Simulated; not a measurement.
# Timings for ZnBSiNH5: HF and r²SCAN

ZnBSiNH5 (SMILES [SiH2+]B[NH][ZnH]) has 9 atoms, and is taken here with a charge of +1 and with spin multiplicity 1. A run at the r²SCAN-D4/def2-SVP level (102 basis functions) took 2.2 s, on 2 threads of an Arm Neoverse V2. Every run below took under ten seconds.

Neighbour distances include: Zn–N 1.93 Å, B–Si 1.98 Å, B–N 1.37 Å, Zn–H 1.47 Å. Single points, run with an electronic-structure code. Hardware for each run: 2 threads of an Arm Neoverse V2.
- r²SCAN-D4 (def2-SVP, 102 functions; no search from other starts): 2.2 s; energy −2150.70877 hartree, HOMO–LUMO gap 2.28 eV
- HF (STO-3G, 42 functions): 0.78 s; energy −2123.68437 hartree

No ratio is drawn from the two times, since the runs differ in settings.

The r²SCAN-D4/def2-SVP run was launched with `dft run input.yaml --threads 2 --pin off --max-ram 4350MiB --events-out events.jsonl --progress --plain --runs-dir runs`.

Times are wall-clock times, each measured once on a shared host, where other jobs can slow it. The program was a development build of December 2026, and later builds may differ in speed. Unless noted, its times include a search for a lower state from other starts. Results belong to these settings; their convergence is not shown here.
